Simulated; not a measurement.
CH5BFInS at 11 levels of theory: results, times and hardware

CH5BFInS has 10 atoms, and is taken here as neutral and with spin multiplicity 1. A run at the CCSD(T)/def2-TZVPP level (255 basis functions) took 4.4 min, on 4 threads of an Arm Neoverse V2. Every run below took under five minutes.

Neighbour distances include: In–F 1.97 Å, In–C 2.17 Å, In–B 2.73 Å, B–S 1.80 Å. Single points, computed with an electronic-structure code. Each one ran with 4 threads of an Arm Neoverse V2.

Method      Basis                         Energy (hartree)  Correlation energy (hartree)  HOMO–LUMO gap (eV)  Dipole (D)  Wall time  Notes
LDA         def2-TZVPP (255 functions)    −751.27561        –                             3.84                –           1.5 s      core potential
BLYP-D4     def2-TZVPP (255 functions)    −754.19731        –                             3.87                –           2.9 s      core potential
B97M-V      def2-TZVPP (255 functions)    −754.15510        –                             4.34                –           12 s       core potential
r²SCAN-D4   def2-TZVPP (255 functions)    −754.23840        –                             4.40                2.74        6.0 s      core potential; also forces
HSE06-D4    def2-TZVPP (255 functions)    −753.94077        –                             5.03                –           4.2 s      core potential
PBE0-D4     def2-TZVPP (255 functions)    −753.95854        –                             5.79                –           3.7 s      core potential
r²SCAN0-D4  def2-TZVPP (255 functions)    −754.18019        –                             6.09                –           6.5 s      core potential
PBE-QIDH    def2-TZVPP (255 functions)    −753.64065        –                             –                   –           7.5 s      12 frozen orbitals; core potential
MP2         ANO-RCC-VTZP (262 functions)  −6443.17926       −1.20995                      –                   –           14 s       26 frozen orbitals
RPA@PBE     def2-TZVPP (255 functions)    −753.27897        −1.57785                      –                   –           7.0 s      12 frozen orbitals; core potential
CCSD(T)     def2-TZVPP (255 functions)    −752.84574        −1.07050                      –                   –           4.4 min    12 frozen orbitals; core potential

On like hardware and at like settings, PBE-QIDH/def2-TZVPP took about 5.0 times as long as LDA/def2-TZVPP, RPA@PBE/def2-TZVPP about 4.7 times and CCSD(T)/def2-TZVPP about 180 times. No ratio to LDA/def2-TZVPP is drawn for r²SCAN-D4/def2-TZVPP or MP2/ANO-RCC-VTZP, since the runs differ in settings.

The CCSD(T)/def2-TZVPP run was launched with:
    dft run in.yaml --threads 4 --pin off --events-out ev --progress --plain --max-ram 10444MiB

Times are wall-clock times, each measured once on a host shared with other jobs, which makes it rough. The program was a development build of December 2026, and later builds may differ in speed. Unless noted, its times include a search for a lower state from other starts. The results hold for the settings shown, and need not be converged.
